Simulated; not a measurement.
# Timings for RbSn2Br5: PBE and r²SCAN

The system is a crystal of composition RbSn2Br5. A run at the r²SCAN level (16 atoms, 5×5×5 k mesh) finished in 3.6 min, on 1 thread of an Arm Neoverse V1.

Cell: 16 atoms, space group I4/mcm, edges of 9.636 Å, angles of 127.8°, 127.8° and 76.9°, 33.86 Å³ per atom. Single points with forces, stress, populations and field gradients, computed with an electronic-structure code. Settings: a 5×5×5 k mesh; no spin polarisation. Each one ran with 1 thread of an Arm Neoverse V1.

| Method | Basis | Gap (eV) | Pressure (GPa) | Largest force (eV/Å) | Wall time |
| --- | --- | --- | --- | --- | --- |
| PBE | PAW, 420 eV | 2.37 | 0.9 | 0.190 | 1.8 min |
| r²SCAN | PAW, 500 eV | 2.68 | 0.0 | 0.026 | 3.6 min |

No cost ratio is given, since the runs differ in settings.

The r²SCAN run was launched with `dft run input.yaml --threads 1 --pin off --max-ram 2560MiB --backend cpu --events-out ev --progress --plain --runs-dir out`.

Each time is the wall time of a single run on a host shared with other jobs, which makes it rough. The times of the program are those of a development build of December 2026. Gaps are read on the k mesh, which can miss the band edges. The results hold for the settings shown, and need not be converged.
